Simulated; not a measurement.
# How long does r²SCAN take for SrSn2N2?

The system is a crystal of composition SrSn2N2. A relaxation of cell and atoms at the r²SCAN+rVV10 level (5 atoms, 8×8×8 k mesh) finished in 1.9 min, on 2 threads of an Arm Neoverse V1. Every run below took under ten minutes.

Starting cell: 5 atoms, space group R-3m, edges of 10.326 Å, angles of 19°, 20.47 Å³ per atom. Relaxation of cell and atoms, run with an electronic-structure code. Settings: plane waves to 500 eV with PAW; an 8×8×8 k mesh; no spin polarisation. r²SCAN+rVV10 took 1.9 min on 2 threads of an Arm Neoverse V1. Result: relaxed volume 20.60 Å³/atom, gap 1.48 eV.

Starting cell: 10 atoms, space group P1, edges of 20.317, 10.201 and 10.149 Å, angles of 19.1°, 19.3° and 19.1°, 19.85 Å³ per atom. Relaxation of cell and atoms, computed with an electronic-structure code. Settings: plane waves to 420 eV with PAW; a 4×6×6 k mesh; no spin polarisation. PBEsol took 8.7 min on 2 threads of an Arm Neoverse V1. Result: relaxed volume 18.39 Å³/atom, gap 0.71 eV.

The r²SCAN+rVV10 run was launched with `dft run input.yaml --threads 2 --pin off --max-ram 2211MiB --backend cpu --events-out ev --progress --plain --runs-dir out`.

Each time is the wall time of a single run on a host shared with other jobs, which makes it rough. The times of the program are those of a development build of December 2026. Gaps are read on the k mesh, which can miss the band edges. Results belong to these settings; their convergence is not shown here.
